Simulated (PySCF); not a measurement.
# The cost of calculations on C4H8O2SSi

C4H8O2SSi (SMILES O=C1CSC(O[SiH3])C1) has 16 atoms, and is taken here as neutral and with spin multiplicity 1. A TDDFT calculation at the PBE0/def2-SVPD level (241 basis functions) needed 48 s in PySCF, on 1 thread of an Arm Neoverse V2.

Neighbour distances include: C–S 1.81 to 1.84 Å, Si–O 1.63 Å, C–O 1.20 to 1.37 Å, C–C 1.51 to 1.52 Å. TDDFT calculations with polarisability, computed with PySCF 2.14.0 (with in-house routines). Settings: def2-SVPD (241 functions); density fitting. Hardware for each run: 1 thread of an Arm Neoverse V2.
- revPBE (1 singlet and 2 triplets): 47 s; lowest singlet excitation 3.69 eV, HOMO–LUMO gap 3.63 eV
- PBE0 (6 singlets and 2 triplets): 48 s; lowest singlet excitation 4.35 eV, HOMO–LUMO gap 6.01 eV

No cost ratio is given, since the runs differ in settings.

Times are wall-clock times, each measured once on a shared host, where other jobs can slow it. Results belong to these settings; their convergence is not shown here.
